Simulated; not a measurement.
# Timings for C4H5Cl3: HF and r²SCAN

C4H5Cl3 (SMILES CC=CC(Cl)(Cl)Cl) has 12 atoms, and is taken here as neutral and with spin multiplicity 1. A run at the r²SCAN-D4/def2-SVP level (135 basis functions) finished in 1.9 s, on 4 threads of an Arm Neoverse V2. Every run below took under ten seconds.

Neighbour distances: C–Cl 1.78 to 1.79 Å, C–C 1.33 to 1.49 Å, C–H 1.08 to 1.09 Å. Single points, computed with an electronic-structure code. Hardware for each run: 4 threads of an Arm Neoverse V2.
- r²SCAN-D4 (def2-SVP, 135 functions; no search from other starts): 1.9 s; energy −1535.27231 hartree
- HF (STO-3G, 52 functions): 0.18 s; energy −1516.21298 hartree

No cost ratio is given, since the runs differ in settings.

The r²SCAN-D4/def2-SVP run was launched with `dft run input.yaml --threads 4 --pin off --max-ram 7830MiB --events-out events.jsonl --progress --plain --runs-dir runs`.

Times are wall-clock times, each measured once on a host shared with other jobs, which makes it rough. The times of the program are those of a development build of December 2026. Unless noted, its times include a search for a lower state from other starts. The results hold for the settings shown, and need not be converged.
